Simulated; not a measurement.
# Timings for C5H4O4: HF and r²SCAN

C5H4O4 (SMILES O=c1oc2c(o1)OCC2) has 13 atoms, and is taken here as neutral and with spin multiplicity 1. A run at the r²SCAN-D4/def2-SVP level (146 basis functions) finished in 2.8 s, on 4 threads of an Arm Neoverse V1. Every run below took under ten seconds.

Neighbour distances: C–O 1.18 to 1.45 Å, C–C 1.34 to 1.56 Å, C–H 1.09 Å. Single points, run with an electronic-structure code. Each one ran with 4 threads of an Arm Neoverse V1.

| Method | Basis | Energy (hartree) | Wall time | Notes |
| --- | --- | --- | --- | --- |
| r²SCAN-D4 | def2-SVP (146 functions) | −493.16104 | 2.8 s | no search from other starts |
| HF | STO-3G (49 functions) | −484.70789 | 0.34 s |  |

No cost ratio is given, since the runs differ in settings.

The r²SCAN-D4/def2-SVP run was launched with `dft run input.yaml --threads 4 --pin off --max-ram 7830MiB --events-out events.jsonl --progress --plain --runs-dir runs`.

Times are wall-clock times, each measured once on a shared host, where other jobs can slow it. The program was a development build of December 2026, and later builds may differ in speed. Unless noted, its times include a search for a lower state from other starts. Results belong to these settings; their convergence is not shown here.
